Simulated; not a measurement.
The cost of calculations on Mg5Zn3Te8

The system is a periodic cell of composition Mg5Zn3Te8. A run at the HSE06 level (64 atoms, 1×1×1 k mesh) needed 59 s, on one NVIDIA GB300 GPU and 8 threads of an Arm Neoverse V2. Every run below took under a minute.

Cell: 64 atoms, space group P1, edges of 12.597 Å, angles of 90°, 31.24 Å³ per atom. Single point with forces, populations and analysis of states, computed with an electronic-structure code. Settings: plane waves to 420 eV with PAW; a 1×1×1 k mesh; no spin polarisation. HSE06 took 59 s on one NVIDIA GB300 GPU and 8 threads of an Arm Neoverse V2. Result: gap 2.79 eV, largest force 0.185 eV/Å.

Starting cell: 64 atoms, space group P1, edges of 12.594 Å, angles of 90°, 31.21 Å³ per atom. Relaxation of the atoms and part of the cell, computed with an electronic-structure code. Further output: populations. Settings: plane waves to 420 eV with PAW; a 1×1×1 shifted k mesh; no spin polarisation; symmetry off. PBEsol took 12 s on one NVIDIA GB300 GPU and 8 threads of an Arm Neoverse V2. Result: relaxed volume 31.24 Å³/atom, gap 2.46 eV.

The HSE06 run was launched with:
    dft run in.yaml --threads 8 --pin off --max-ram 118750MiB --runs-dir r --events-out ev --progress --plain --backend cuda --devices 0,

Each time is the wall time of a single run on a shared host, where other jobs can slow it. Other jobs may have used the GPU too. The times of the program are those of a development build of December 2026. Gaps are read on the k mesh, which can miss the band edges. Results belong to these settings; their convergence is not shown here.
